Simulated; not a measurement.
# Timings for CHB2Si: HF and r²SCAN

CHB2Si (SMILES [CH]=BB=[Si]) has 5 atoms, and is taken here as neutral and with spin multiplicity 2. A run at the r²SCAN-D4/def2-SVP level (65 basis functions) took 6.9 s, on 1 thread of an Intel Xeon 6975P-C (Granite Rapids).

Neighbour distances: B–Si 1.88 Å, B–C 1.35 Å, B–B 1.51 Å, C–H 1.06 Å. Single points, run with an electronic-structure code. Settings: unrestricted. Each one ran with 1 thread of an Intel Xeon 6975P-C (Granite Rapids).
- r²SCAN-D4 (def2-SVP, 65 functions; no search from other starts): 6.9 s; energy −377.42008 hartree
- HF (STO-3G, 25 functions): 0.89 s; energy −372.06190 hartree

No cost ratio is given, since the runs differ in settings. ⟨S²⟩ of the unrestricted determinant reaches 1.99, against 0.75 for a pure spin state.

The r²SCAN-D4/def2-SVP run was launched with `dft run input.yaml --threads 1 --pin off --max-ram 2610MiB --events-out events.jsonl --progress --plain --runs-dir runs`.

Times are wall-clock times, each measured once on a host shared with other jobs, which makes it rough. The times of the program are those of a development build of December 2026. Unless noted, its times include a search for a lower state from other starts. The results hold for the settings shown, and need not be converged.
